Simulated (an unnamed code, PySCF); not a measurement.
# What r²SCAN and CCSD(T) cost for C5H5O3P

C5H5O3P (SMILES COC(=O)c1cpco1) has 14 atoms, and is taken here as neutral and with spin multiplicity 1. A run at the CCSD(T)/def2-SVP level (155 basis functions) needed 63 s in the unnamed code, on 4 threads of an Arm Neoverse V1.

Neighbour distances: C–P 1.72 to 1.77 Å, C–O 1.20 to 1.42 Å, C–C 1.36 to 1.48 Å, C–H 1.09 to 1.10 Å. Single points, computed with the unnamed code. Each one ran with 4 threads of an Arm Neoverse V1.
- MP2 (def2-TZVPP, 360 functions; 13 frozen orbitals): 14 s; energy −759.35502 hartree, correlation energy −1.62988 hartree
- CCSD(T) (def2-SVP, 155 functions; 13 frozen orbitals): 63 s; energy −758.52447 hartree, correlation energy −1.40552 hartree

No cost ratio is given, since the runs differ in settings.

Another geometry was used too. Neighbour distances: C–P 1.72 to 1.76 Å, C–O 1.21 to 1.42 Å, C–C 1.37 to 1.47 Å, C–H 1.07 to 1.09 Å. NMR calculation with field gradients and a triplet excitation, computed with PySCF 2.14.0 (with in-house routines). Settings: pcSseg-1 (185 functions); density fitting; WP04. Result: mean C shielding 29.4 ppm, mean H shielding 26.15 ppm, HOMO–LUMO gap 4.62 eV.

Another geometry was used too. Neighbour distances: C–P 1.72 to 1.76 Å, C–O 1.20 to 1.42 Å, C–C 1.37 to 1.47 Å, C–H 1.07 to 1.09 Å. Single point, run with the unnamed code. Settings: def2-SVP (155 functions); no search from other starts. r²SCAN-D4 took 2.5 s on 4 threads of an Arm Neoverse V1. Result: energy −759.88557 hartree.

The CCSD(T)/def2-SVP run was launched with `dft run input.yaml --threads 4 --pin off --max-ram 7830MiB --events-out events.jsonl --progress --plain --runs-dir runs`.

Times are wall-clock times, each measured once on a host shared with other jobs, which makes it rough. The times of the unnamed code are those of a development build of December 2026. Unless noted, its times include a search for a lower state from other starts. Results belong to these settings; their convergence is not shown here.
